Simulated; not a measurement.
# What HF and CAM-B3LYP cost for C3H3BrN

C3H3BrN has 8 atoms, and is taken here with a charge of −1 and with spin multiplicity 1. A geometry optimisation at the CAM-B3LYP-D4/def2-SVPD level (145 basis functions) needed 3.9 min, on 1 thread of an Arm Neoverse V2. Every run below took under five minutes.

Neighbour distances at the start: C–N 1.18 Å, C–C 1.36 to 1.42 Å, C–H 1.09 to 1.10 Å. No bond of normal length joins Br and C3H3N, which come within 2.79 Å. Geometry optimisations, computed with an electronic-structure code. Settings: def2-SVPD (145 functions). Each one ran with 1 thread of an Arm Neoverse V2.

| Method | Energy (hartree) | Wall time |
| --- | --- | --- |
| HF | −2741.83890 | 2.4 min |
| CAM-B3LYP-D4 | −2744.70421 | 3.9 min |

No cost ratio is given, because of possibly different numbers of steps.

The CAM-B3LYP-D4 run was launched with `dft run input.yaml --threads 1 --pin off --max-ram 2560MiB --backend cpu --events-out ev --progress --plain --runs-dir out`.

Each time is the wall time of a single run on a shared host, where other jobs can slow it. The times of the program are those of a development build of December 2026. Unless noted, its times include a search for a lower state from other starts. Results belong to these settings; their convergence is not shown here.
